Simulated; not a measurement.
BaP2N4 at 2 levels of theory: results, times and hardware

The system is a crystal of composition BaP2N4. A relaxation of cell and atoms at the r²SCAN+rVV10 level (7 atoms, 10×10×10 k mesh) needed 5.2 min, on 4 threads of an Arm Neoverse V1.

Starting cell: 7 atoms, space group R3m, edges of 11.077 Å, angles of 15.2°, 11.67 Å³ per atom. Relaxation of cell and atoms, run with an electronic-structure code. Settings: plane waves to 500 eV with PAW; a 10×10×10 k mesh; no spin polarisation. r²SCAN+rVV10 took 5.2 min on 4 threads of an Arm Neoverse V1. Result: relaxed volume 11.83 Å³/atom, no gap.

Starting cell: 7 atoms, space group R3m, edges of 11.633 Å, angles of 17.6°, 17.86 Å³ per atom. Relaxation of cell and atoms, computed with an electronic-structure code. Settings: plane waves to 420 eV with PAW; an 8×8×8 k mesh; no spin polarisation. PBEsol took 2.8 min on 4 threads of an Arm Neoverse V1. Result: relaxed volume 11.67 Å³/atom, no gap.

The r²SCAN+rVV10 run was launched with:
    dft run input.yaml --threads 4 --pin off --max-ram 4608MiB --backend cpu --events-out ev --progress --plain --runs-dir out

Times are wall-clock times, each measured once on a host shared with other jobs, which makes it rough. The times of the program are those of a development build of December 2026. The results hold for the settings shown, and need not be converged.
